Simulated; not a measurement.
# How long does r²SCAN take for Zr4Cl?

The system is a crystal of composition Zr4Cl. A run at the r²SCAN level (10 atoms, 12×12×2 k mesh) took 57 s, on 1 thread of an Intel Xeon 6975P-C (Granite Rapids). Every run below took under a minute.

Cell: 10 atoms, space group P-3m1, edges of 3.281, 3.281 and 25.713 Å, angles of 90°, 90° and 120°, 23.97 Å³ per atom. Single points with forces and stress, computed with an electronic-structure code. Settings: no spin polarisation. Each one ran with 1 thread of an Intel Xeon 6975P-C (Granite Rapids).
- PBE (plane waves to 420 eV with PAW; 6×6×1 mesh): 4.4 s; no gap, pressure 0.0 GPa, largest force 0.048 eV/Å
- r²SCAN (plane waves to 500 eV with PAW; 12×12×2 mesh): 57 s; no gap, pressure 0.2 GPa, largest force 0.082 eV/Å

No cost ratio is given, since the runs differ in settings.

The r²SCAN run was launched with `dft run input.yaml --threads 1 --pin off --max-ram 2560MiB --backend cpu --events-out ev --progress --plain --runs-dir out`.

Each time is the wall time of a single run on a shared host, where other jobs can slow it. The times of the program are those of a development build of December 2026. The results hold for the settings shown, and need not be converged.
